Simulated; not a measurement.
# Timings for B2OF: r²SCAN and PBE0

B2OF (SMILES O=B[B+]F) has 4 atoms, and is taken here with a charge of +1 and with spin multiplicity 3, which need not be its ground state. A run at the PBE0/def2-TZVPD level (154 basis functions) needed 42 s, on 1 thread of an Arm Neoverse N1. Every run below took under a minute.

Neighbour distances: B–F 1.22 Å, B–O 1.19 Å, B–B 1.66 Å. Single point, computed with an electronic-structure code. Settings: def2-TZVPD (154 functions); unrestricted. PBE0 took 42 s on 1 thread of an Arm Neoverse N1. Result: energy −224.14916 hartree.

Another geometry was used too. Neighbour distances: B–F 1.21 Å, B–O 1.18 Å, B–B 1.63 Å. Single point, run with an electronic-structure code. Settings: def2-SVP (56 functions); unrestricted; no search from other starts. r²SCAN-D4 took 6.3 s on 1 thread of an Arm Neoverse V2. Result: energy −224.00694 hartree.

The PBE0/def2-TZVPD run was launched with `dft run input.yaml --threads 1 --pin off --max-ram 2610MiB --events-out events.jsonl --progress --plain --runs-dir runs`.

Times are wall-clock times, each measured once on a host shared with other jobs, which makes it rough. The times of the program are those of a development build of December 2026. Unless noted, its times include a search for a lower state from other starts. Results belong to these settings; their convergence is not shown here.
